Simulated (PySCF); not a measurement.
# Timings for C3H10OP: PBE0 and B3LYP

C3H10OP (SMILES C[P+](C)(C)O) has 15 atoms, and is taken here with a charge of +1 and with spin multiplicity 1. A TDDFT calculation at the B3LYP/def2-SVPD level (187 basis functions) finished in 18 s in PySCF, on 1 thread of an Arm Neoverse V2.

Neighbour distances: P–O 1.60 Å, C–P 1.78 to 1.79 Å, O–H 0.97 Å, C–H 1.10 Å. TDDFT calculations with polarisability, computed with PySCF 2.14.0 (with in-house routines). Settings: def2-SVPD (187 functions); density fitting.

| Method | Lowest singlet excitation (eV) | HOMO–LUMO gap (eV) | Wall time | Hardware | Notes |
| --- | --- | --- | --- | --- | --- |
| B3LYP | 8.34 | 9.63 | 18 s | 1 thread, Arm Neoverse V2 | 6 singlets |
| PBE0 | 8.48 | 10.16 | 20 s | 1 thread, Arm Neoverse V1 | 6 singlets |

No cost ratio is given, since the runs differ in hardware.

Each time is the wall time of a single run on a host shared with other jobs, which makes it rough. Results belong to these settings; their convergence is not shown here.
